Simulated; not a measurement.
# The cost of calculations on BaCd2As2

The system is a crystal of composition BaCd2As2. A relaxation of cell and atoms at the r²SCAN+rVV10 level (10 atoms, 6×6×2 k mesh) finished in 85 s, on 4 threads of an Intel Xeon at 2.7 GHz.

Starting cell: 10 atoms, space group P6_3/mmc, edges of 4.448, 4.448 and 17.084 Å, angles of 90°, 90° and 120°, 29.27 Å³ per atom. Relaxation of cell and atoms, computed with an electronic-structure code. Settings: plane waves to 500 eV with PAW; a 6×6×2 k mesh; no spin polarisation. r²SCAN+rVV10 took 85 s on 4 threads of an Intel Xeon at 2.7 GHz. Result: relaxed volume 29.93 Å³/atom, gap 0.24 eV.

Starting cell: 10 atoms, space group P6_3/mmc, edges of 4.228, 4.228 and 18.051 Å, angles of 90°, 90° and 120°, 27.94 Å³ per atom. Relaxation of cell and atoms, computed with an electronic-structure code. Further output: fields on a grid. Settings: plane waves to 420 eV with PAW; a 6×6×2 k mesh; no spin polarisation. PBEsol took 64 s on 4 threads of an Intel Xeon at 2.7 GHz. Result: relaxed volume 29.27 Å³/atom, no gap.

The r²SCAN+rVV10 run was launched with `dft run input.yaml --threads 4 --pin off --max-ram 4608MiB --backend cpu --events-out ev --progress --plain --runs-dir out`.

Each time is the wall time of a single run on a host shared with other jobs, which makes it rough. The times of the program are those of a development build of December 2026. Gaps are read on the k mesh, which can miss the band edges. Results belong to these settings; their convergence is not shown here.
